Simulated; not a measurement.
# C5H14GeO at 3 levels of theory: results, times and hardware

C5H14GeO has 21 atoms, and is taken here as neutral and with spin multiplicity 3, which need not be its ground state. A run at the PBE0-D4/def2-TZVP level (318 basis functions) finished in 21 s, on one NVIDIA H100 GPU and 2 threads of an AMD EPYC 7R13 (Zen 3). Every run below took under a minute.

Neighbour distances include: Ge–O 1.79 Å, Ge–C 1.94 to 1.95 Å, C–O 1.41 Å, C–C 1.52 Å. Single points, computed with an electronic-structure code. Settings: def2-TZVP (318 functions); unrestricted; no search from other starts. Each run used one NVIDIA H100 GPU and 2 threads of an AMD EPYC 7R13 (Zen 3).

| Method | Energy (hartree) | Wall time | Notes |
| --- | --- | --- | --- |
| PBE-D4 | −2350.42463 | 14 s | started from an earlier run |
| r²SCAN-D4 | −2350.91779 | 16 s | started from an earlier run |
| PBE0-D4 | −2350.50100 | 21 s |  |

No ratio to PBE-D4 is drawn for r²SCAN-D4 or PBE0-D4, because of different settings or a start from an earlier run. A busy host probably lengthened the runs of PBE-D4, r²SCAN-D4 and PBE0-D4.

The PBE0-D4 run was launched with `dft run in.yaml --threads 2 --pin off --events-out ev --progress --plain --max-ram 32768MiB --backend cuda --devices 0, --max-vram 18GiB`.

Each time is the wall time of a single run on a host shared with other jobs, which makes it rough. Other jobs may have used the GPU too. The program was a development build of December 2026, and later builds may differ in speed. Results belong to these settings; their convergence is not shown here.
